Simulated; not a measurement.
# How long does CCSD(T) take for C4H11BO?

C4H11BO (SMILES CBOC(C)C) has 17 atoms, and is taken here as neutral and with spin multiplicity 1. A run at the CCSD(T)/def2-SVP level (139 basis functions) took 33 s, on 2 threads of an Intel Xeon at 2.7 GHz. Every run below took under a minute.

Neighbour distances include: C–O 1.43 Å, B–O 1.35 Å, C–C 1.52 Å, B–C 1.57 Å. Single points, run with an electronic-structure code. Hardware for each run: 2 threads of an Intel Xeon at 2.7 GHz.

| Method | Basis | Energy (hartree) | Correlation energy (hartree) | Wall time | Notes |
| --- | --- | --- | --- | --- | --- |
| MP2 | def2-TZVPP (340 functions) | −258.62178 | −1.04228 | 15 s | 6 frozen orbitals |
| CCSD(T) | def2-SVP (139 functions) | −258.23813 | −0.94649 | 33 s | 6 frozen orbitals |

No ratio is drawn from the two times, since the runs differ in settings.

Another geometry was used too. Neighbour distances include: C–O 1.41 Å, B–O 1.33 Å, C–C 1.53 Å, B–C 1.59 Å. Single point, computed with an electronic-structure code. Settings: def2-SVP (139 functions); no search from other starts. r²SCAN-D4 took 2.0 s on 2 threads of an Intel Xeon at 2.7 GHz. Result: energy −258.82145 hartree.

The CCSD(T)/def2-SVP run was launched with `dft run input.yaml --threads 2 --pin off --max-ram 5220MiB --events-out events.jsonl --progress --plain --runs-dir runs`.

Each time is the wall time of a single run on a host shared with other jobs, which makes it rough. The program was a development build of December 2026, and later builds may differ in speed. Unless noted, its times include a search for a lower state from other starts. Results belong to these settings; their convergence is not shown here.
